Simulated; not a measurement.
# The cost of calculations on C5H7FSi

C5H7FSi (SMILES C[Si]1(F)C=CC=C1) has 14 atoms, and is taken here as neutral and with spin multiplicity 3, which need not be its ground state. A run at the PBE0/def2-SVPD level (203 basis functions) finished in 8.7 s, on 4 threads of an Arm Neoverse V1. Every run below took under ten seconds.

Neighbour distances: Si–F 1.64 Å, Si–C 1.87 to 1.88 Å, C–C 1.35 to 1.49 Å, C–H 1.09 to 1.10 Å. Single point, computed with an electronic-structure code. Settings: def2-SVPD (203 functions); unrestricted. PBE0 took 8.7 s on 4 threads of an Arm Neoverse V1. Result: energy −583.28156 hartree.

Another geometry was used too. Neighbour distances: Si–F 1.63 Å, Si–C 1.89 Å, C–C 1.34 to 1.46 Å, C–H 1.08 to 1.09 Å. Single point, computed with an electronic-structure code. Settings: def2-SVP (137 functions); unrestricted; no search from other starts. r²SCAN-D4 took 4.8 s on 2 threads of an Intel Xeon Platinum 8259CL (Cascade Lake). Result: energy −583.53412 hartree.

The PBE0/def2-SVPD run was launched with `dft run input.yaml --threads 4 --pin off --max-ram 7830MiB --events-out events.jsonl --progress --plain --runs-dir runs`.

Each time is the wall time of a single run on a host shared with other jobs, which makes it rough. The times of the program are those of a development build of December 2026. Unless noted, its times include a search for a lower state from other starts. Results belong to these settings; their convergence is not shown here.
